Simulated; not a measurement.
# SiNHF3: results and run times by method

SiNHF3 has 6 atoms, and is taken here with a charge of −1 and with spin multiplicity 1. A run at the CCSD(T)/def2-SVP level (79 basis functions) finished in 3.9 s, on 1 thread of an Intel Xeon 6975P-C (Granite Rapids).

Neighbour distances: Si–F 1.64 to 1.66 Å, Si–N 1.62 Å, N–H 1.02 Å. Single points, run with an electronic-structure code. Settings: def2-SVP (79 functions). Each one ran with 1 thread of an Intel Xeon 6975P-C (Granite Rapids).

| Method | Energy (hartree) | Correlation energy (hartree) | Wall time | Notes |
| --- | --- | --- | --- | --- |
| BLYP | −644.18109 | – | 0.79 s |  |
| PBE | −643.73199 | – | 0.74 s |  |
| r²SCAN | −644.05537 | – | 1.7 s |  |
| HF | −642.11624 | – | 0.58 s |  |
| B3LYP | −644.24621 | – | 1.1 s |  |
| PBE0-D4 | −643.76771 | – | 1.2 s |  |
| ωB97M-V | −644.12747 | – | 6.9 s |  |
| B2PLYP | −643.83695 | – | 1.8 s | 9 frozen orbitals |
| MP2 | −642.93280 | −0.81656 | 0.50 s | 9 frozen orbitals |
| RPA@PBE | −643.25907 | −1.19130 | 1.5 s | 9 frozen orbitals |
| CCSD(T) | −642.96082 | −0.84458 | 3.9 s | 9 frozen orbitals |

On like hardware and at like settings, ωB97M-V took about 4.0 times as long as r²SCAN, B2PLYP about as long and RPA@PBE about 0.86 times. A ratio under one can come from fewer iterations or a quieter host. No ratio to r²SCAN is drawn for MP2 or CCSD(T), because of different settings or a very short run. MP2 gives 97 % of the correlation energy of CCSD(T).

The CCSD(T) run was launched with `dft run input.yaml --threads 1 --pin off --max-ram 3480MiB --events-out events.jsonl --progress --plain --runs-dir runs`.

Times are wall-clock times, each measured once on a host shared with other jobs, which makes it rough. The times of the program are those of a development build of December 2026. Unless noted, its times include a search for a lower state from other starts. Results belong to these settings; their convergence is not shown here.
